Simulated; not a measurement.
# What PBE and RPA@PBE cost for C6H16O4V

C6H16O4V has 27 atoms, and is taken here as neutral and with spin multiplicity 2. A run at the RPA@PBE/def2-TZVP level (451 basis functions) finished in 7.0 s, on one NVIDIA H100 GPU and 2 threads of an AMD EPYC 7R13 (Zen 3), building on an earlier run.

Neighbour distances include: V–O 1.78 to 1.79 Å, V–C 2.84 to 2.86 Å, C–O 1.41 to 1.43 Å, C–C 1.53 Å. Single points, run with an electronic-structure code. Settings: def2-TZVP (451 functions); unrestricted; no search from other starts; started from an earlier run. Each one ran with one NVIDIA H100 GPU and 2 threads of an AMD EPYC 7R13 (Zen 3).
- PBE-D4 (density fitting; also forces): 3.8 s; energy −1482.69434 hartree, dipole 0.28 D
- r²SCAN-D4 (density fitting): 4.8 s; energy −1483.22563 hartree
- B3LYP-D4 (density fitting): 3.6 s; energy −1483.59206 hartree
- PBE0-D4 (density fitting): 3.3 s; energy −1482.70525 hartree
- MP2 (15 frozen orbitals): 4.3 s; energy −1481.54888 hartree, correlation energy −2.41619 hartree
- RPA@PBE (15 frozen orbitals): 7.0 s; energy −1482.77996 hartree, correlation energy −3.85821 hartree

No ratio to PBE-D4 is drawn for the higher levels, since the runs differ in settings.

The RPA@PBE run was launched with `dft run in.yaml --threads 2 --pin off --events-out ev --progress --plain --max-ram 22528MiB --backend cuda --devices 0, --max-vram 18GiB`.

Times are wall-clock times, each measured once on a shared host, where other jobs can slow it. Other jobs may have used the GPU too. The times of the program are those of a development build of December 2026. Results belong to these settings; their convergence is not shown here.
